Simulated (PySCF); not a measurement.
# What RPA@PBE and G₀W₀@PBE0 cost for BHSeF2

The system is BHSeF2 in a periodic box. A run at the G₀W₀@PBE0 level (5 atoms, 1×1×1 k mesh) finished in 31 s in PySCF, on 2 threads of an Intel Xeon at 2.7 GHz, building on an earlier run.

Cell: 5 atoms, edges of 12.000, 13.000 and 11.000 Å, angles of 90°. Single points, run with PySCF 2.14.0. Settings: Gaussian basis 6-31g* (all-electron); a 1×1×1 k mesh; no spin polarisation; integrals read from an earlier run. Each one ran with 2 threads of an Intel Xeon at 2.7 GHz.

| Method | Gap (eV) | Correlation energy (eV/atom) | Wall time | Notes |
| --- | --- | --- | --- | --- |
| RPA@PBE | – | −5.216 | 33 s | 12 frozen bands; time includes a second solve with a finite-size correction |
| G₀W₀@PBE0 | 12.51 | – | 31 s | 12 frozen bands |

No ratio is drawn from the two times, because of a start from an earlier run. The 12.51 eV of G₀W₀@PBE0 is a quasiparticle gap; its starting point has 8.05 eV.

The G₀W₀@PBE0 run was launched with `OMP_NUM_THREADS=2 python -u run.py > log`.

Each time is the wall time of a single run on a host shared with other jobs, which makes it rough. Gaps lie between the cell's highest filled and lowest empty level on the k mesh. Results belong to these settings; their convergence is not shown here.
